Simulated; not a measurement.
# Timings for CaAu2Cd: PBE and r²SCAN

The system is a crystal of composition CaAu2Cd. A relaxation of cell and atoms at the r²SCAN level (4 atoms, 12×12×12 k mesh) finished in 1.9 min, on 1 thread of an Arm Neoverse V1.

Starting cell: 4 atoms, space group Fm-3m, edges of 4.928 Å, angles of 60°, 21.15 Å³ per atom. Relaxations of cell and atoms, computed with an electronic-structure code. Settings: a 12×12×12 k mesh; no spin polarisation.
- PBE (plane waves to 420 eV with PAW): 41 s on 1 thread of an Intel Xeon Platinum 8488C (Sapphire Rapids); relaxed volume 21.75 Å³/atom, no gap
- r²SCAN (plane waves to 500 eV with PAW): 1.9 min on 1 thread of an Arm Neoverse V1; relaxed volume 21.07 Å³/atom, no gap

No cost ratio is given, since the runs differ in hardware and settings.

The r²SCAN run was launched with `dft run input.yaml --threads 1 --pin off --max-ram 2560MiB --backend cpu --events-out ev --progress --plain --runs-dir out`.

Each time is the wall time of a single run on a host shared with other jobs, which makes it rough. The times of the program are those of a development build of December 2026. Results belong to these settings; their convergence is not shown here.
